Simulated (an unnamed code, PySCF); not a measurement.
# C5H8BN at 3 levels of theory: results, times and hardware

C5H8BN (SMILES Bc1ccn(C)c1) has 15 atoms, and is taken here as neutral and with spin multiplicity 1. An NMR calculation at the LC-ωPBE/pcSseg-1 level (159 basis functions) finished in PySCF, on 1 thread of an Arm Neoverse V1.

Neighbour distances include: C–N 1.35 to 1.44 Å, C–C 1.36 to 1.43 Å, B–C 1.52 Å, C–H 1.07 to 1.09 Å. Single points, computed with the unnamed code. Hardware for each run: 2 threads of an Intel Xeon Platinum 8488C (Sapphire Rapids).

| Method | Basis | Energy (hartree) | HOMO–LUMO gap (eV) | Wall time | Notes |
| --- | --- | --- | --- | --- | --- |
| r²SCAN-D4 | def2-SVP (138 functions) | −274.55577 | 3.98 | 2.2 s | no search from other starts |
| HF | STO-3G (43 functions) | −269.76603 | – | 0.29 s |  |

No cost ratio is given, since the runs differ in settings.

Another geometry was used too. Neighbour distances include: C–N 1.35 to 1.43 Å, C–C 1.36 to 1.43 Å, B–C 1.52 Å, C–H 1.07 to 1.09 Å. NMR calculation with fields on a grid, computed with PySCF 2.14.0 (with in-house routines). Settings: pcSseg-1 (159 functions); density fitting; LC-ωPBE on 1 thread of an Arm Neoverse V1. Result: mean C shielding 73.7 ppm, mean H shielding 25.95 ppm, HOMO–LUMO gap 10.17 eV.

The r²SCAN-D4/def2-SVP run was launched with `dft run input.yaml --threads 2 --pin off --max-ram 5220MiB --events-out events.jsonl --progress --plain --runs-dir runs`.

Times are wall-clock times, each measured once on a host shared with other jobs, which makes it rough. The times of the unnamed code are those of a development build of December 2026. Unless noted, its times include a search for a lower state from other starts. Results belong to these settings; their convergence is not shown here.
